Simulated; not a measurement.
# C2H3BS: results and run times by method

C2H3BS has 7 atoms, and is taken here as neutral and with spin multiplicity 1. A run at the CCSD(T)/def2-TZVPP level (177 basis functions) needed 24 s, on 2 threads of an Arm Neoverse V2. Every run below took under a minute.

Neighbour distances include: C–S 1.70 Å, C–C 1.35 Å, B–C 1.46 to 1.48 Å, S–H 1.35 Å. Single points, run with an electronic-structure code. Settings: def2-TZVPP (177 functions). Each one ran with 2 threads of an Arm Neoverse V2.

| Method | Energy (hartree) | Correlation energy (hartree) | HOMO–LUMO gap (eV) | Wall time | Notes |
| --- | --- | --- | --- | --- | --- |
| PBE-D4 | −500.74012 | – | – | 1.6 s |  |
| r²SCAN-D4 | −500.95977 | – | – | 3.1 s |  |
| B3LYP-D4 | −501.08298 | – | – | 2.0 s |  |
| PBE0-D4 | −500.78448 | – | 7.30 | 1.9 s |  |
| ωB97M-V | −500.98354 | – | – | 7.5 s |  |
| CCSD(T) | −500.32857 | −0.63569 | – | 24 s | 8 frozen orbitals |

At the same numerical settings on the same kind of machine, r²SCAN-D4 took about 1.9 times as long as PBE-D4, ωB97M-V about 4.7 times and CCSD(T) about 15 times.

The CCSD(T) run was launched with `dft run in.yaml --threads 2 --pin off --events-out ev --progress --plain --max-ram 4352MiB`.

Each time is the wall time of a single run on a host shared with other jobs, which makes it rough. The program was a development build of December 2026, and later builds may differ in speed. Unless noted, its times include a search for a lower state from other starts. The results hold for the settings shown, and need not be converged.
